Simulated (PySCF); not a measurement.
# The cost of calculations on C4H6AlBr

C4H6AlBr (SMILES [Br][Al]1[CH2]C=C[CH2]1) has 12 atoms, and is taken here as neutral and with spin multiplicity 1. An NMR calculation at the B3LYP/pcSseg-1 level (163 basis functions) took 19 s in PySCF, on 1 thread of an Arm Neoverse V1. Every run below took under a minute.

Neighbour distances: Al–Br 2.25 Å, Al–C 1.95 Å, C–C 1.35 to 1.51 Å, C–H 1.10 to 1.11 Å. NMR calculations, run with PySCF 2.14.0 (with in-house routines). Settings: pcSseg-1 (163 functions); density fitting. Each one ran with 1 thread of an Arm Neoverse V1.

| Method | Mean C shielding (ppm) | Mean H shielding (ppm) | HOMO–LUMO gap (eV) | Wall time |
| --- | --- | --- | --- | --- |
| BLYP | 97.2 | 28.55 | 4.31 | 25 s |
| PBE | 102.2 | 28.31 | 4.33 | 25 s |
| B3LYP | 101.3 | 28.62 | 5.79 | 19 s |
| CAM-B3LYP | 104.2 | 28.62 | 8.46 | 26 s |
| PBE0 | 106.9 | 28.45 | 6.19 | 19 s |

At the same numerical settings on the same kind of machine, PBE0 took about 0.77 times as long as PBE. A ratio under one can come from fewer iterations or a quieter host. No ratio to PBE is drawn for CAM-B3LYP, because of possibly different loads on the hosts.

Each time is the wall time of a single run on a shared host, where other jobs can slow it. Results belong to these settings; their convergence is not shown here.
